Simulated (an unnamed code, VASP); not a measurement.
# WPt3Sb4: PBEsol and r²SCAN

The system is a crystal of composition WPt3Sb4. A relaxation of cell and atoms at the r²SCAN+rVV10 level (8 atoms, 6×6×2 k mesh) needed 3.1 min in the unnamed code, on 4 threads of an Arm Neoverse V1.

Starting cell: 8 atoms, space group Pmm2, edges of 3.699, 3.921 and 10.682 Å, angles of 90°, 19.36 Å³ per atom. Relaxation of cell and atoms, run with the unnamed code. Further output: fields on a grid. Settings: plane waves to 500 eV with PAW; a 6×6×2 k mesh; no spin polarisation. r²SCAN+rVV10 took 3.1 min on 4 threads of an Arm Neoverse V1. Result: relaxed volume 19.51 Å³/atom, no gap.

The cell is the same as at the start above. Single point with forces, stress and fields on a grid, computed with VASP 6.6.1. Settings: plane waves to 500 eV with PAW (Pt, Sb, W_sv); a 6×6×2 k mesh; no spin polarisation; PBEsol. Result: no gap, pressure −0.1 GPa, largest force 0.022 eV/Å.

The r²SCAN+rVV10 run was launched with `dft run input.yaml --threads 4 --pin off --max-ram 4608MiB --backend cpu --events-out ev --progress --plain --runs-dir out`.

Times are wall-clock times, each measured once on a host shared with other jobs, which makes it rough. The times of the unnamed code are those of a development build of December 2026. Results belong to these settings; their convergence is not shown here.
